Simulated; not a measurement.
# Timings for TaSiH3: PBE, CCSDT(Q) and more

TaSiH3 has 5 atoms, and is taken here with a charge of +1 and with spin multiplicity 8, which need not be its ground state. A run at the CCSDT(Q)/def2-SVP level (65 basis functions) took 2.6 min, on 1 thread of an Arm Neoverse V1. Every run below took under five minutes.

Neighbour distances: Ta–Si 2.53 Å, Ta–H 1.84 Å, Si–H 1.47 to 1.67 Å. Single points, computed with an electronic-structure code. Settings: def2-SVP (65 functions); core potential. Each one ran with 1 thread of an Arm Neoverse V1.

| Method | Energy (hartree) | Correlation energy (hartree) | Wall time | Notes |
| --- | --- | --- | --- | --- |
| PBE | −347.38421 | – | 21 s | unrestricted |
| r²SCAN | −347.52209 | – | 38 s | unrestricted |
| HF | −346.35955 | – | 4.0 s | unrestricted |
| B3LYP | −347.53274 | – | 16 s | unrestricted |
| PBE0 | −347.37235 | – | 9.5 s | unrestricted |
| ωB97M-V | −347.36357 | – | 49 s | unrestricted |
| B2PLYP | −347.16107 | – | 12 s | 9 frozen orbitals; unrestricted |
| RPA@PBE | −346.66007 | −0.33459 | 23 s | 9 frozen orbitals; unrestricted |
| SC-NEVPT2(11,11) | −346.48644 | – | 19 s | frozen core; restricted open-shell |
| CCSD(T) | −346.53126 | −0.17170 | 32 s | 9 frozen orbitals; unrestricted |
| CCSDT(Q) | −346.53309 | −0.17353 | 2.6 min | 9 frozen orbitals; unrestricted |

No ratio to PBE is drawn for the higher levels, because of different settings or searches for a lower state. CCSDT(Q) lies 1.83 millihartree below CCSD(T). The T1 diagnostic reaches 0.054, so coupled cluster is less dependable here than usual.

The CCSDT(Q) run was launched with `dft run in.yaml --threads 1 --pin off --events-out ev --progress --plain --max-ram 2393MiB`.

Each time is the wall time of a single run on a shared host, where other jobs can slow it. The program was a development build of December 2026, and later builds may differ in speed. Unless noted, its times include a search for a lower state from other starts. The results hold for the settings shown, and need not be converged.
